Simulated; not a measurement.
The cost of calculations on AlBH6S

AlBH6S (SMILES [AlH].[BH3-][SH2+]) has 9 atoms, and is taken here as neutral and with spin multiplicity 1. A run at the CCSD(T)/def2-SVP level (80 basis functions) finished in 8.4 s, on 1 thread of an Intel Xeon at 2.5 GHz (Skylake/Cascade Lake).

Neighbour distances: B–S 2.03 Å, S–H 1.34 to 1.38 Å, Al–H 1.60 Å, B–H 1.18 to 1.20 Å. No bond of normal length joins BH5S and AlH, which come within 2.85 Å. Single points, run with an electronic-structure code. Settings: def2-SVP (80 functions). Hardware for each run: 1 thread of an Intel Xeon at 2.5 GHz (Skylake/Cascade Lake).

Method          Energy (hartree)  Correlation energy (hartree)  Wall time  Notes
PBE-D3(BJ)-ATM  −668.38925        –                             5.1 s
SVWN5           −665.98316        –                             2.8 s
B97M-V          −668.59655        –                             21 s
r²SCAN-D3(BJ)   −668.66882        –                             7.5 s
HF              −667.28536        –                             3.3 s
B3LYP           −668.79993        –                             5.4 s
HSE06-D3(BJ)    −668.44170        –                             5.7 s
ωB97M-V         −668.67179        –                             20 s
B2PLYP          −668.43912        –                             7.8 s      11 frozen orbitals
MP2             −667.60378        −0.31842                      4.2 s      11 frozen orbitals
RPA@PBE         −667.87386        −0.61758                      9.4 s      11 frozen orbitals
CCSD(T)         −667.67302        −0.38766                      8.4 s      11 frozen orbitals

On like hardware and at like settings, B2PLYP took about 1.4 times as long as B3LYP. No ratio to B3LYP is drawn for MP2, RPA@PBE or CCSD(T), because of different settings or possibly different loads on the hosts. MP2 gives 82 % of the correlation energy of CCSD(T). A busy host probably lengthened several of these runs.

The CCSD(T) run was launched with:
    dft run in.yaml --threads 1 --pin off --max-ram 2610MiB --events-out events.jsonl --progress --plain --runs-dir runs

Times are wall-clock times, each measured once on a shared host, where other jobs can slow it. The program was a development build of December 2026, and later builds may differ in speed. Unless noted, its times include a search for a lower state from other starts. The results hold for the settings shown, and need not be converged.
